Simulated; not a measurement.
# How long does r²SCAN take for C3H4FGa?

C3H4FGa has 9 atoms, and is taken here as neutral and with spin multiplicity 1. A run at the r²SCAN-D4/def2-SVP level (108 basis functions) needed 1.6 s, on 2 threads of an Intel Xeon Platinum 8488C (Sapphire Rapids). Every run below took under ten seconds.

Neighbour distances: Ga–C 2.36 to 2.44 Å, C–F 1.38 Å, C–C 1.39 to 1.41 Å, C–H 1.08 to 1.09 Å. Single points, run with an electronic-structure code. Each run used 2 threads of an Intel Xeon Platinum 8488C (Sapphire Rapids).
- r²SCAN-D4 (def2-SVP, 108 functions; no search from other starts): 1.6 s; energy −2140.83774 hartree
- HF (STO-3G, 42 functions): 1.4 s; energy −2113.31949 hartree

No cost ratio is given, since the runs differ in settings.

The r²SCAN-D4/def2-SVP run was launched with `dft run input.yaml --threads 2 --pin off --max-ram 4350MiB --events-out events.jsonl --progress --plain --runs-dir runs`.

Times are wall-clock times, each measured once on a host shared with other jobs, which makes it rough. The program was a development build of December 2026, and later builds may differ in speed. Unless noted, its times include a search for a lower state from other starts. Results belong to these settings; their convergence is not shown here.
